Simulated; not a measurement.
C3H6FN at 8 levels of theory: results, times and hardware

C3H6FN (SMILES NC1(F)CC1) has 11 atoms, and is taken here as neutral and with spin multiplicity 1. A run at the CCSD(T)/def2-TZVPP level (239 basis functions) took 2.4 min, on 4 threads of an Arm Neoverse V1. Every run below took under five minutes.

Neighbour distances include: C–F 1.39 Å, C–N 1.40 Å, C–C 1.48 to 1.52 Å, N–H 1.01 Å. Single points, run with an electronic-structure code. Hardware for each run: 4 threads of an Arm Neoverse V1.

Method     Basis                       Energy (hartree)  Correlation energy (hartree)  HOMO–LUMO gap (eV)  Dipole (D)  Wall time  Notes
PBE-D4     def2-TZVPP (239 functions)  −272.29526        –                             6.80                0.93        2.2 s      also forces
r²SCAN-D4  def2-TZVPP (239 functions)  −272.46469        –                             8.00                0.96        4.2 s      also forces
B3LYP-D4   def2-TZVPP (239 functions)  −272.62067        –                             8.56                0.97        3.7 s      also forces
PBE0-D4    def2-TZVPP (239 functions)  −272.31341        –                             9.20                –           2.3 s
ωB97X-V    def2-TZVPP (239 functions)  −272.52516        –                             13.58               –           6.5 s
B2PLYP     def2-TZVPP (239 functions)  −272.39850        –                             –                   –           4.3 s      5 frozen orbitals
MP2        def2-QZVPP (465 functions)  −272.10539        −1.03221                      –                   –           21 s       5 frozen orbitals
CCSD(T)    def2-TZVPP (239 functions)  −272.08973        −1.02870                      –                   –           2.4 min    5 frozen orbitals

With matching settings and hardware, r²SCAN-D4/def2-TZVPP took about 1.9 times as long as PBE-D4/def2-TZVPP, and B3LYP-D4/def2-TZVPP about 1.7 times. No ratio to PBE-D4/def2-TZVPP is drawn for the other higher levels, since the runs differ in settings.

The CCSD(T)/def2-TZVPP run was launched with:
    dft run in.yaml --threads 4 --pin off --events-out ev --progress --plain --max-ram 10444MiB

Times are wall-clock times, each measured once on a shared host, where other jobs can slow it. The program was a development build of December 2026, and later builds may differ in speed. Unless noted, its times include a search for a lower state from other starts. The results hold for the settings shown, and need not be converged.
